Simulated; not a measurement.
# C6H6F2O4Ti: results and run times by method

C6H6F2O4Ti has 19 atoms, and is taken here with a charge of +1 and with spin multiplicity 2. A run at the PBE0-D4/def2-SVP level (229 basis functions) needed 22 s, on 4 threads of an Arm Neoverse V1. Every run below took under a minute.

Neighbour distances include: Ti–F 1.76 Å, Ti–O 1.97 to 2.12 Å, C–O 1.26 to 1.28 Å, C–C 1.40 to 1.42 Å. Single points, computed with an electronic-structure code. Settings: def2-SVP (229 functions); unrestricted; no search from other starts. Each run used 4 threads of an Arm Neoverse V1.

| Method | Energy (hartree) | Wall time | Notes |
| --- | --- | --- | --- |
| BLYP-D4 | −1581.53409 | 13 s | started from an earlier run |
| PBE-D4 | −1580.62240 | 14 s | started from an earlier run |
| PBE0-D4 | −1580.59446 | 22 s |  |

No ratio to PBE-D4 is drawn for PBE0-D4, since the runs differ in settings.

The PBE0-D4 run was launched with `dft run in.yaml --threads 4 --pin off --events-out ev --progress --plain --max-ram 6963MiB`.

Times are wall-clock times, each measured once on a shared host, where other jobs can slow it. The program was a development build of December 2026, and later builds may differ in speed. Results belong to these settings; their convergence is not shown here.
